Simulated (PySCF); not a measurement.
# C2H10BeO2: results and run times by method

C2H10BeO2 has 15 atoms, and is taken here as neutral and with spin multiplicity 1. An NMR calculation at the PBE0/pcSseg-1 level (130 basis functions) needed 13 s in PySCF, on 1 thread of an Arm Neoverse V1. Every run below took under a minute.

Neighbour distances include: C–O 1.42 Å, Be–O 1.77 Å, O–H 0.96 Å, C–H 1.09 to 1.10 Å. TDDFT calculation with polarisability, run with PySCF 2.14.0 (with in-house routines). Settings: def2-SVPD (178 functions); density fitting. CAM-B3LYP (6 singlets and 2 triplets) took 23 s on 1 thread of an Arm Neoverse V1. Result: lowest singlet excitation 5.66 eV, HOMO–LUMO gap 8.37 eV.

The geometry is the same as above. NMR calculation with field gradients, run with PySCF 2.14.0 (with in-house routines). Settings: pcSseg-1 (130 functions); density fitting. PBE0 took 13 s on 1 thread of an Arm Neoverse V1. Result: mean C shielding 128.1 ppm, mean H shielding 28.18 ppm, HOMO–LUMO gap 7.24 eV.

Times are wall-clock times, each measured once on a host shared with other jobs, which makes it rough. The results hold for the settings shown, and need not be converged.
